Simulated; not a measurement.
# What PBE and r²SCAN cost for BaRu4Sb12

The system is a crystal of composition BaRu4Sb12. A run at the r²SCAN level (17 atoms, 6×6×6 k mesh) took 2.3 min, on 8 threads of an Arm Neoverse V1. Every run below took under five minutes.

Cell: 17 atoms, space group Im-3, edges of 8.170 Å, angles of 109.5°, 24.70 Å³ per atom. Single points with forces, stress, bands on a path, DOS, populations and fields on a grid, computed with an electronic-structure code. Settings: a 6×6×6 k mesh; no spin polarisation. Each one ran with 8 threads of an Arm Neoverse V1.
- PBE (plane waves to 420 eV with PAW): 88 s; no gap, pressure 0.0 GPa, largest force 0.004 eV/Å
- r²SCAN (plane waves to 500 eV with PAW): 2.3 min; no gap, pressure −1.7 GPa, largest force 0.063 eV/Å

No ratio is drawn from the two times, since the runs differ in settings.

The r²SCAN run was launched with `dft run input.yaml --threads 8 --pin off --max-ram 22528MiB --backend cpu --events-out ev --progress --plain --runs-dir out`.

Times are wall-clock times, each measured once on a shared host, where other jobs can slow it. The times of the program are those of a development build of December 2026. The results hold for the settings shown, and need not be converged.
